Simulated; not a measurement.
# The cost of calculations on BC127

The system is a supercell of composition BC127 with a charge of −2 per cell. A run at the HSE06 level (128 atoms, 1×1×1 shifted k mesh) needed 65 s, on one NVIDIA H100 GPU and 4 threads of an AMD EPYC 7R13 (Zen 3). Every run below took under five minutes.

Cell: 128 atoms, edges of 10.052 Å, angles of 60°, 5.61 Å³ per atom. Single points with forces, populations and analysis of states, computed with an electronic-structure code. Settings: a 1×1×1 shifted k mesh; spin-polarised; symmetry off. Hardware for each run: one NVIDIA H100 GPU and 4 threads of an AMD EPYC 7R13 (Zen 3).

| Method | Basis | Gap (eV) | Largest force (eV/Å) | Net moment (μB) | Wall time | Notes |
| --- | --- | --- | --- | --- | --- | --- |
| r²SCAN | PAW, 500 eV | 0.05 | 0.127 | 0.82 | 11 s | also fields on a grid |
| HSE06 | PAW, 420 eV | – | 0.054 | – | 65 s |  |

No cost ratio is given, since the runs differ in settings. At one k point in this cell, the results of HSE06 may be off.

The HSE06 run was launched with `dft run in.yaml --threads 4 --pin off --max-ram 42750MiB --runs-dir r --events-out ev --progress --plain --backend cuda --devices 0, --max-vram 37GiB`.

Times are wall-clock times, each measured once on a host shared with other jobs, which makes it rough. Other jobs may have used the GPU too. The program was a development build of December 2026, and later builds may differ in speed. With spin, its times can include a search for a lower state. Gaps lie between the cell's highest filled and lowest empty level on the k mesh. The 1×1×1 mesh is coarse, and a denser one would cost more. Results belong to these settings; their convergence is not shown here.
